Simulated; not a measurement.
Cd3In3P3S3: results and run times by method

The system is an interface cell of composition Cd3In3P3S3. A run at the HSE06 level (12 atoms, 4×3×1 k mesh) took 18 s, on one NVIDIA H100 GPU and 2 threads of an AMD EPYC 7R13 (Zen 3). Every run below took under a minute.

Cell: 12 atoms, edges of 4.156, 5.878 and 12.371 Å, angles of 90°. Single points with forces, populations, fields on a grid and analysis of states, computed with an electronic-structure code. Settings: a 4×3×1 k mesh; no spin polarisation. Each run used one NVIDIA H100 GPU and 2 threads of an AMD EPYC 7R13 (Zen 3).

Method  Basis        Gap (eV)  Largest force (eV/Å)  Wall time
r²SCAN  PAW, 500 eV  1.06      0.119                 3.9 s
HSE06   PAW, 420 eV  1.47      0.172                 18 s

No ratio is drawn from the two times, since the runs differ in settings.

The HSE06 run was launched with:
    dft run in.yaml --threads 2 --pin off --max-ram 19000MiB --runs-dir r --events-out ev --progress --plain --backend cuda --devices 0, --max-vram 18GiB

Times are wall-clock times, each measured once on a host shared with other jobs, which makes it rough. Other jobs may have used the GPU too. The program was a development build of December 2026, and later builds may differ in speed. Gaps lie between the cell's highest filled and lowest empty level on the k mesh. The results hold for the settings shown, and need not be converged.
